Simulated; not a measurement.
SnH3O3F at 2 levels of theory: results, times and hardware

SnH3O3F has 8 atoms, and is taken here as neutral and with spin multiplicity 3, which need not be its ground state. A run at the CCSD(T)/def2-SVP level (97 basis functions) needed 52 s, on 2 threads of an Intel Xeon Platinum 8259CL (Cascade Lake). Every run below took under a minute.

Neighbour distances: Sn–F 2.00 Å, Sn–O 1.98 to 2.01 Å, O–H 0.97 to 1.00 Å. No bond of normal length joins SnH2O2F and HO, which come within 1.75 Å. Single points, run with an electronic-structure code. Settings: unrestricted; core potential. Each one ran with 2 threads of an Intel Xeon Platinum 8259CL (Cascade Lake).

Method   Basis                       Energy (hartree)  Correlation energy (hartree)  Wall time  Notes
MP2      def2-TZVPP (216 functions)  −540.51643        −1.24940                      19 s       8 frozen orbitals
CCSD(T)  def2-SVP (97 functions)     −539.69304        −0.86335                      52 s       8 frozen orbitals

No cost ratio is given, since the runs differ in settings.

The CCSD(T)/def2-SVP run was launched with:
    dft run input.yaml --threads 2 --pin off --max-ram 5220MiB --events-out events.jsonl --progress --plain --runs-dir runs

Each time is the wall time of a single run on a shared host, where other jobs can slow it. The program was a development build of December 2026, and later builds may differ in speed. Unless noted, its times include a search for a lower state from other starts. Results belong to these settings; their convergence is not shown here.
